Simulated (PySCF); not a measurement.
# The cost of calculations on C4H2Cl3NO

C4H2Cl3NO (SMILES NC(=O)C#CC(Cl)(Cl)Cl) has 11 atoms, and is taken here as neutral and with spin multiplicity 1. An NMR calculation at the PBE0/pcSseg-1 level (184 basis functions) finished in 32 s in PySCF, on 1 thread of an Arm Neoverse V1. Every run below took under a minute.

Neighbour distances include: C–Cl 1.79 Å, C–O 1.21 Å, C–N 1.35 Å, C–C 1.20 to 1.46 Å. NMR calculations with field gradients, run with PySCF 2.14.0 (with in-house routines). Settings: pcSseg-1 (184 functions); density fitting. Each run used 1 thread of an Arm Neoverse V1.
- BP86 (continuum solvent, acetone; also a triplet excitation): 21 s; mean C shielding 72.6 ppm, mean H shielding 25.82 ppm, HOMO–LUMO gap 3.93 eV
- PBE0 (also fields on a grid): 32 s; mean C shielding 78.8 ppm, mean H shielding 26.68 ppm, HOMO–LUMO gap 6.30 eV

No ratio is drawn from the two times, since the runs differ in settings.

Times are wall-clock times, each measured once on a shared host, where other jobs can slow it. Results belong to these settings; their convergence is not shown here.
